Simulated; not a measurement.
# The cost of calculations on CH7ClGeOSi

CH7ClGeOSi (SMILES CO[SiH](Cl)[GeH3]) has 12 atoms, and is taken here as neutral and with spin multiplicity 1. A run at the CCSD(T)/def2-SVP level (131 basis functions) finished in 59 s, on 2 threads of an AMD EPYC (Zen 3).

Neighbour distances include: Ge–Si 2.36 Å, Si–Cl 2.09 Å, Si–O 1.66 Å, C–O 1.42 Å. Single points, computed with an electronic-structure code. Each one ran with 2 threads of an AMD EPYC (Zen 3).
- MP2 (def2-TZVPP, 292 functions; 21 frozen orbitals): 27 s; energy −2941.75143 hartree, correlation energy −0.98383 hartree
- CCSD(T) (def2-SVP, 131 functions; 21 frozen orbitals): 59 s; energy −2940.96242 hartree, correlation energy −0.86395 hartree

No cost ratio is given, since the runs differ in settings.

Another geometry was used too. Neighbour distances include: Ge–Si 2.34 Å, Si–Cl 2.00 Å, Si–O 1.62 Å, C–O 1.39 Å. Single point, run with an electronic-structure code. Settings: def2-SVP (131 functions); no search from other starts. r²SCAN-D4 took 6.3 s on 2 threads of an AMD EPYC (Zen 3). Result: energy −2943.59409 hartree, HOMO–LUMO gap 6.19 eV.

The CCSD(T)/def2-SVP run was launched with `dft run input.yaml --threads 2 --pin off --max-ram 5220MiB --events-out events.jsonl --progress --plain --runs-dir runs`.

Times are wall-clock times, each measured once on a shared host, where other jobs can slow it. The times of the program are those of a development build of December 2026. Unless noted, its times include a search for a lower state from other starts. Results belong to these settings; their convergence is not shown here.
